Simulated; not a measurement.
# C2H4FLi at 2 levels of theory: results, times and hardware

C2H4FLi has 8 atoms, and is taken here as neutral and with spin multiplicity 1. A run at the r²SCAN-D4/def2-SVP level (71 basis functions) finished in 3.0 s, on 1 thread of an Arm Neoverse N1.

Neighbour distances: C–C 1.20 Å, Li–F 1.54 Å, Li–C 2.35 to 2.36 Å, C–H 1.05 Å. No bond of normal length joins C2H2FLi, H and H, which come within 0.80 Å. Single points, computed with an electronic-structure code. Each run used 1 thread of an Arm Neoverse N1.

| Method | Basis | Energy (hartree) | Wall time | Notes |
| --- | --- | --- | --- | --- |
| r²SCAN-D4 | def2-SVP (71 functions) | −185.67618 | 3.0 s | no search from other starts |
| HF | STO-3G (24 functions) | −182.36583 | 0.31 s |  |

No cost ratio is given, since the runs differ in settings.

The r²SCAN-D4/def2-SVP run was launched with `dft run input.yaml --threads 1 --pin off --max-ram 2610MiB --events-out events.jsonl --progress --plain --runs-dir runs`.

Times are wall-clock times, each measured once on a shared host, where other jobs can slow it. The times of the program are those of a development build of December 2026. Unless noted, its times include a search for a lower state from other starts. Results belong to these settings; their convergence is not shown here.
